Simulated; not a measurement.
# Timings for CH5BOSi: PBEsol and ωB97M-V

CH5BOSi has 9 atoms, and is taken here with a charge of +1 and with spin multiplicity 2. A run at the ωB97M-V/aug-cc-pVDZ level (141 basis functions) needed 13 s, on 2 threads of an Arm Neoverse V2. Every run below took under a minute.

Neighbour distances include: B–Si 1.87 Å, C–O 1.33 Å, B–C 1.48 Å, Si–H 1.49 Å. Single point, computed with an electronic-structure code. Settings: 6-31G (50 functions); restricted open-shell. PBEsol-D4 took 1.2 s on 2 threads of an Arm Neoverse V2. Result: energy −428.79352 hartree.

Another geometry was used too. Neighbour distances include: B–Si 1.98 Å, C–O 1.25 Å, B–C 1.72 Å, Si–H 1.35 to 1.46 Å. The geometry need not be a minimum. Single point, run with an electronic-structure code. Settings: aug-cc-pVDZ (141 functions); unrestricted; density fitting. ωB97M-V took 13 s on 2 threads of an Arm Neoverse V2. Result: energy −430.16322 hartree.

The ωB97M-V/aug-cc-pVDZ run was launched with `dft run in.yaml --threads 2 --pin off --events-out ev --progress --plain --max-ram 4352MiB`.

Times are wall-clock times, each measured once on a shared host, where other jobs can slow it. The times of the program are those of a development build of December 2026. Unless noted, its times include a search for a lower state from other starts. Results belong to these settings; their convergence is not shown here.
